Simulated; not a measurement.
# Timings for CH7ClSi3: PBE, CCSD(T) and more

CH7ClSi3 (SMILES C[Si]1(Cl)[SiH2][SiH2]1) has 12 atoms, and is taken here as neutral and with spin multiplicity 1. A run at the CCSD(T)/def2-TZVPP level (297 basis functions) needed 78 s, on 4 threads of an AMD EPYC 9R45 (Zen 5). Every run below took under five minutes.

Neighbour distances include: Si–Cl 2.06 Å, Si–Si 2.32 to 2.35 Å, Si–C 1.86 Å, Si–H 1.48 to 1.49 Å. Single points, run with an electronic-structure code. Hardware for each run: 4 threads of an AMD EPYC 9R45 (Zen 5).

| Method | Basis | Energy (hartree) | Correlation energy (hartree) | HOMO–LUMO gap (eV) | Dipole (D) | Wall time | Notes |
| --- | --- | --- | --- | --- | --- | --- | --- |
| PBE-D4 | def2-TZVPP (297 functions) | −1370.39363 | – | 3.43 | 1.62 | 1.5 s | also forces |
| r²SCAN-D4 | def2-TZVPP (297 functions) | −1370.94746 | – | 3.78 | 1.67 | 2.5 s | also forces |
| B3LYP-D4 | def2-TZVPP (297 functions) | −1371.17517 | – | 4.99 | 1.65 | 3.3 s | also forces |
| PBE0-D4 | def2-TZVPP (297 functions) | −1370.52380 | – | 5.26 | – | 2.2 s |  |
| ωB97X-V | def2-TZVPP (297 functions) | −1370.85955 | – | 9.52 | – | 5.0 s |  |
| B2PLYP | def2-TZVPP (297 functions) | −1370.53578 | – | – | – | 3.5 s | 21 frozen orbitals |
| MP2 | def2-QZVPP (547 functions) | −1369.14015 | −0.78503 | – | – | 12 s | 21 frozen orbitals |
| CCSD(T) | def2-TZVPP (297 functions) | −1369.15080 | −0.83626 | – | – | 78 s | 21 frozen orbitals |

At the same numerical settings on the same kind of machine, r²SCAN-D4/def2-TZVPP took about 1.7 times as long as PBE-D4/def2-TZVPP, and B3LYP-D4/def2-TZVPP about 2.2 times. No ratio to PBE-D4/def2-TZVPP is drawn for the other higher levels, since the runs differ in settings.

The CCSD(T)/def2-TZVPP run was launched with `dft run in.yaml --threads 4 --pin off --events-out ev --progress --plain --max-ram 10444MiB`.

Times are wall-clock times, each measured once on a shared host, where other jobs can slow it. The times of the program are those of a development build of December 2026. Unless noted, its times include a search for a lower state from other starts. The results hold for the settings shown, and need not be converged.
